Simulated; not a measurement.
# TiB2: results and run times by method

The system is a crystal of composition TiB2. A run at the r²SCAN level (6 atoms, 10×10×6 k mesh) finished in 14 s, on 1 thread of an Arm Neoverse V1. Every run below took under five minutes.

Cell: 6 atoms, space group P4/nmm, edges of 3.105, 3.105 and 5.403 Å, angles of 90°, 8.68 Å³ per atom. Single points with forces and stress, computed with an electronic-structure code. Settings: a 10×10×6 k mesh; no spin polarisation. Each run used 1 thread of an Arm Neoverse V1.

| Method | Basis | Gap (eV) | Pressure (GPa) | Largest force (eV/Å) | Wall time | Notes |
| --- | --- | --- | --- | --- | --- | --- |
| PBE | PAW, 420 eV | none | 0.0 | 0.006 | 77 s | also bands on a path, DOS, Bader charges and populations |
| r²SCAN | PAW, 500 eV | none | −1.7 | 0.012 | 14 s |  |

No cost ratio is given, since the runs differ in settings.

The r²SCAN run was launched with `dft run input.yaml --threads 1 --pin off --max-ram 2560MiB --backend cpu --events-out ev --progress --plain --runs-dir out`.

Times are wall-clock times, each measured once on a host shared with other jobs, which makes it rough. The program was a development build of December 2026, and later builds may differ in speed. Results belong to these settings; their convergence is not shown here.
